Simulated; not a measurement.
# Timings for C2H6BeFSi: r²SCAN, CCSD(T) and more

C2H6BeFSi (SMILES C[SiH+][CH2][Be][F]) has 11 atoms, and is taken here with a charge of +1 and with spin multiplicity 1. A run at the CCSD(T)/def2-SVP level (99 basis functions) took 3.6 s, on 2 threads of an Intel Xeon 6975P-C (Granite Rapids).

Neighbour distances include: Si–C 1.79 to 1.84 Å, Be–F 1.36 Å, Be–C 1.73 Å, Si–H 1.48 Å. Single points, run with an electronic-structure code. Hardware for each run: 2 threads of an Intel Xeon 6975P-C (Granite Rapids).

| Method | Basis | Energy (hartree) | Correlation energy (hartree) | HOMO–LUMO gap (eV) | Wall time | Notes |
| --- | --- | --- | --- | --- | --- | --- |
| PBE0 | def2-TZVPD (233 functions) | −483.46257 | – | 6.96 | 3.6 s | also forces |
| MP2 | def2-TZVPP (238 functions) | −482.93517 | −0.76592 | – | 2.4 s | 8 frozen orbitals |
| CCSD(T) | def2-SVP (99 functions) | −482.47037 | −0.64222 | – | 3.6 s | 8 frozen orbitals |

No ratio to PBE0/def2-TZVPD is drawn for MP2/def2-TZVPP or CCSD(T)/def2-SVP, since the runs differ in settings.

Another geometry was used too. Neighbour distances include: Si–C 1.86 to 1.88 Å, Be–F 1.35 Å, Be–C 1.77 Å, Si–H 1.46 Å. Single point, computed with an electronic-structure code. Settings: def2-SVP (99 functions); no search from other starts. r²SCAN-D4 took 0.82 s on 2 threads of an Intel Xeon 6975P-C (Granite Rapids). Result: energy −483.32691 hartree.

The CCSD(T)/def2-SVP run was launched with `dft run input.yaml --threads 2 --pin off --max-ram 4350MiB --events-out events.jsonl --progress --plain --runs-dir runs`.

Each time is the wall time of a single run on a shared host, where other jobs can slow it. The program was a development build of December 2026, and later builds may differ in speed. Unless noted, its times include a search for a lower state from other starts. The results hold for the settings shown, and need not be converged.
